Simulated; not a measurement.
# How long does PBE0 take for BaO2?

BaO2 has 3 atoms, and is taken here as neutral and with spin multiplicity 3, which need not be its ground state. A run at the PBE0-D4/def2-TZVPD level (120 basis functions) finished in 3.2 s, on 4 threads of an Arm Neoverse V2. Every run below took under ten seconds.

Neighbour distances: Ba–O 2.18 Å. Single points, computed with an electronic-structure code. Settings: def2-TZVPD (120 functions); unrestricted; no search from other starts; core potential. Each run used 4 threads of an Arm Neoverse V2.
- PBE-D4 (started from an earlier run): 2.6 s; energy −175.80084 hartree
- r²SCAN-D4 (started from an earlier run): 5.5 s; energy −175.86654 hartree
- PBE0-D4: 3.2 s; energy −175.76286 hartree

No ratio to PBE-D4 is drawn for r²SCAN-D4 or PBE0-D4, because of different settings or a start from an earlier run.

The PBE0-D4 run was launched with `dft run in.yaml --threads 4 --pin off --events-out ev --progress --plain --max-ram 3916MiB`.

Each time is the wall time of a single run on a shared host, where other jobs can slow it. The times of the program are those of a development build of December 2026. Results belong to these settings; their convergence is not shown here.
